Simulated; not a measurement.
# The cost of calculations on Al14NO24

The system is a supercell of composition Al14NO24. A run at the HSE06 level (39 atoms, 1×1×1 shifted k mesh) took 51 s, on 8 threads of an Intel Xeon Platinum 8488C (Sapphire Rapids), building on an earlier run. Every run below took under a minute.

Cell: 39 atoms, edges of 5.181, 10.361 and 10.361 Å, angles of 55.3°, 8.98 Å³ per atom. Single points with forces, computed with an electronic-structure code. Settings: a 1×1×1 shifted k mesh; spin-polarised; total moment held. Each one ran with 8 threads of an Intel Xeon Platinum 8488C (Sapphire Rapids).
- PBE (plane waves to 550 eV with PAW (an earlier set)): 4.5 s; gap 0.44 eV, largest force 0.021 eV/Å, net moment 1.00 μB
- r²SCAN (plane waves to 500 eV with PAW (an earlier set)): 6.2 s; gap 0.91 eV, largest force 0.646 eV/Å, net moment 1.00 μB
- HSE06 (plane waves to 420 eV with PAW (an earlier set); started from an earlier run; also populations, field gradients and analysis of states): 51 s; gap 2.14 eV, largest force 1.501 eV/Å, net moment 1.00 μB

No ratio to PBE is drawn for r²SCAN or HSE06, since the runs differ in settings. At one k point in this cell, the results of HSE06 may be off.

The HSE06 run was launched with `dft run input.yaml --threads 8 --pin off --max-ram 18841MiB --backend cpu --events-out ev --progress --plain --runs-dir out`.

Each time is the wall time of a single run on a host shared with other jobs, which makes it rough. The times of the program are those of a development build of December 2026. With spin, its times can include a search for a lower state. Gaps lie between the cell's highest filled and lowest empty level on the k mesh. The 1×1×1 mesh is coarse, and a denser one would cost more. Results belong to these settings; their convergence is not shown here.
